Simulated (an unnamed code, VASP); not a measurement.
# How long does r²SCAN take for YAgGe?

The system is a crystal of composition YAgGe. A run at the r²SCAN+U level (9 atoms, 3×3×4 k mesh) took 10 min in VASP, with 1 MPI rank on an Intel Xeon Platinum 8488C (Sapphire Rapids).

Starting cell: 9 atoms, space group P-62m, edges of 7.141, 7.141 and 4.211 Å, angles of 90°, 90° and 120°, 20.66 Å³ per atom. Relaxation of cell and atoms, run with the unnamed code. Settings: plane waves to 420 eV with PAW; a 6×6×10 k mesh; no spin polarisation; PBE. Result: relaxed volume 20.94 Å³/atom, no gap.

Another cell: 9 atoms, space group P-62m, edges of 7.117, 7.117 and 4.197 Å, angles of 90°, 90° and 60°, 20.45 Å³ per atom. Single point with forces and stress, computed with VASP 6.6.1. Settings: plane waves to 550 eV with PAW (Ag, Ge_d, Y_sv); a 3×3×4 k mesh; no spin polarisation. r²SCAN+U (U = 2 eV on Y) took 10 min with 1 MPI rank on an Intel Xeon Platinum 8488C (Sapphire Rapids). Result: gap 0.02 eV, pressure 3.2 GPa, largest force 0.057 eV/Å.

The time of r²SCAN+U includes a first step with PBE, which took 2.9 min. A busy host probably lengthened the run of r²SCAN+U.

Each step of the r²SCAN+U run was launched with `mpirun -np 1 vasp_std > vasp.out`.

Each time is the wall time of a single run on a host shared with other jobs, which makes it rough. Gaps are read on the k mesh, which can miss the band edges. The results hold for the settings shown, and need not be converged.
